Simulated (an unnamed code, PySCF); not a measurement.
What r²SCAN and CCSD(T) cost for C3H2FNO2

C3H2FNO2 (SMILES N#CC(F)OC=O) has 9 atoms, and is taken here as neutral and with spin multiplicity 1. A run at the CCSD(T)/def2-SVP level (108 basis functions) needed 14 s in the unnamed code, on 2 threads of an Intel Xeon.

Neighbour distances include: C–F 1.37 Å, C–O 1.20 to 1.42 Å, C–N 1.17 Å, C–C 1.48 Å. Single points, computed with the unnamed code. Hardware for each run: 2 threads of an Intel Xeon.

Method   Basis                       Energy (hartree)  Correlation energy (hartree)  Wall time  Notes
MP2      def2-TZVPP (245 functions)  −419.88667        −1.36139                      7.2 s      7 frozen orbitals
CCSD(T)  def2-SVP (108 functions)    −419.16446        −1.14318                      14 s       7 frozen orbitals

No cost ratio is given, since the runs differ in settings.

Another geometry was used too. Neighbour distances include: C–F 1.35 Å, C–O 1.19 to 1.42 Å, C–N 1.14 Å, C–C 1.47 Å. NMR calculation with field gradients and fields on a grid, computed with PySCF 2.14.0 (with in-house routines). Settings: pcSseg-1 (129 functions); density fitting; PBE0. Result: mean C shielding 61.6 ppm, mean H shielding 24.42 ppm, HOMO–LUMO gap 8.41 eV.

Another geometry was used too. Neighbour distances include: C–F 1.37 Å, C–O 1.19 to 1.40 Å, C–N 1.14 Å, C–C 1.46 Å. Single point, computed with the unnamed code. Settings: def2-SVP (108 functions); no search from other starts. r²SCAN-D4 took 1.6 s on 2 threads of an Intel Xeon. Result: energy −419.99508 hartree.

The CCSD(T)/def2-SVP run was launched with:
    dft run input.yaml --threads 2 --pin off --max-ram 4350MiB --events-out events.jsonl --progress --plain --runs-dir runs

Each time is the wall time of a single run on a host shared with other jobs, which makes it rough. The times of the unnamed code are those of a development build of December 2026. Unless noted, its times include a search for a lower state from other starts. Results belong to these settings; their convergence is not shown here.
